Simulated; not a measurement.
SiNHCl at 11 levels of theory: results, times and hardware

SiNHCl has 4 atoms, and is taken here as neutral and with spin multiplicity 6, which need not be its ground state. A run at the CCSDT(Q)/cc-pVDZ level (55 basis functions) finished in 17 s, on one NVIDIA H100 GPU and 2 threads of an AMD EPYC 7R13 (Zen 3). Every run below took under a minute.

Neighbour distances: Si–Cl 2.05 Å, Si–N 1.81 Å, N–H 1.03 Å. Single points, computed with an electronic-structure code. Settings: cc-pVDZ (55 functions); unrestricted.

Method    Energy (hartree)  Correlation energy (hartree)  Dipole (D)  Wall time  Hardware                                            Notes
PBE       −804.26507        –                             –           3.7 s      1 thread, AMD EPYC 7R13 (Zen 3)
B97M-V    −804.45771        –                             –           9.0 s      1 thread, AMD EPYC 7R13 (Zen 3)
r²SCAN    −804.58714        –                             1.74        7.0 s      1 thread, AMD EPYC 7R13 (Zen 3)                     also forces
HF        −803.16078        –                             –           2.8 s      1 thread, AMD EPYC 7R13 (Zen 3)
B3LYP     −804.68530        –                             –           3.8 s      1 thread, AMD EPYC 7R13 (Zen 3)
PBE0      −804.32984        –                             2.07        3.6 s      1 thread, AMD EPYC 7R13 (Zen 3)                     also forces
ωB97M-V   −804.58143        –                             1.97        12 s       1 thread, AMD EPYC 7R13 (Zen 3)                     also forces
B2PLYP    −804.32698        –                             –           3.3 s      1 thread, AMD EPYC 7R13 (Zen 3)                     11 frozen orbitals
RPA@PBE   −803.66070        −0.56206                      –           7.5 s      1 thread, AMD EPYC 7R13 (Zen 3)                     11 frozen orbitals
CCSD(T)   −803.49779        −0.33701                      –           25 s       1 thread, AMD EPYC 7R13 (Zen 3)                     11 frozen orbitals; also forces
CCSDT(Q)  −803.50010        −0.33931                      –           17 s       1 × NVIDIA H100 + 2 threads, AMD EPYC 7R13 (Zen 3)  11 frozen orbitals

No ratio to PBE is drawn for the higher levels, because of different hardware or settings or searches for a lower state. CCSDT(Q) lies 2.31 millihartree below CCSD(T).

The CCSDT(Q) run was launched with:
    dft run in.yaml --threads 2 --pin off --events-out ev --progress --plain --max-ram 24576MiB --backend cuda --devices 0, --max-vram 18GiB

Times are wall-clock times, each measured once on a shared host, where other jobs can slow it. Other jobs may have used the GPU too. The times of the program are those of a development build of December 2026. Unless noted, its times include a search for a lower state from other starts. The results hold for the settings shown, and need not be converged.
